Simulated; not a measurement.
# What r²SCAN and PBE0 cost for C2H8N2Si

C2H8N2Si (SMILES C=C[SiH](N)N) has 13 atoms, and is taken here as neutral and with spin multiplicity 3, which need not be its ground state. A run at the PBE0/def2-SVPD level (168 basis functions) finished in 7.8 s, on 2 threads of an Intel Xeon at 2.7 GHz. Every run below took under ten seconds.

Neighbour distances include: Si–N 1.73 Å, Si–C 1.88 Å, C–C 1.34 Å, Si–H 1.50 Å. Single point, computed with an electronic-structure code. Settings: def2-SVPD (168 functions); unrestricted. PBE0 took 7.8 s on 2 threads of an Intel Xeon at 2.7 GHz. Result: energy −479.34964 hartree.

Another geometry was used too. Neighbour distances include: Si–N 1.73 Å, Si–C 1.89 Å, C–C 1.32 Å, Si–H 1.47 Å. Single point, computed with an electronic-structure code. Settings: def2-SVP (114 functions); unrestricted; no search from other starts. r²SCAN-D4 took 5.1 s on 2 threads of an Intel Xeon at 2.7 GHz. Result: energy −479.53319 hartree.

The PBE0/def2-SVPD run was launched with `dft run input.yaml --threads 2 --pin off --max-ram 4350MiB --events-out events.jsonl --progress --plain --runs-dir runs`.

Times are wall-clock times, each measured once on a shared host, where other jobs can slow it. The times of the program are those of a development build of December 2026. Unless noted, its times include a search for a lower state from other starts. The results hold for the settings shown, and need not be converged.
